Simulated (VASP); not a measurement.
LiNH2: results and run times by method

The system is a crystal of composition LiNH2. A run at the r²SCAN level (16 atoms, 6×6×6 k mesh) finished in 40 min in VASP, with 1 MPI rank on an AMD EPYC 7R13 (Zen 3).

Cell: 16 atoms, space group Fddd, edges of 6.380, 6.364 and 4.865 Å, angles of 67.7°, 67.4° and 44.9°, 7.93 Å³ per atom. Single points with forces and stress, computed with VASP 6.6.1. Settings: a 6×6×6 k mesh; no spin polarisation.

Method  Basis                      Gap (eV)  Pressure (GPa)  Largest force (eV/Å)  Wall time  Hardware                                          Notes
PBE     PAW (H, Li_sv, N), 520 eV  3.36      –               0.020                 13 min     1 MPI rank, Intel Xeon Platinum 8375C (Ice Lake)
r²SCAN  PAW (H, Li_sv, N), 720 eV  3.89      −1.7            0.210                 40 min     1 MPI rank, AMD EPYC 7R13 (Zen 3)                 also field gradients

No cost ratio is given, since the runs differ in hardware and settings. The time of r²SCAN includes a first step with PBE, which took 6.4 min. A busy host probably lengthened the run of r²SCAN.

Each step of the r²SCAN run was launched with:
    mpirun -np 1 vasp_std > vasp.out

Each time is the wall time of a single run on a shared host, where other jobs can slow it. Gaps are read on the k mesh, which can miss the band edges. Results belong to these settings; their convergence is not shown here.
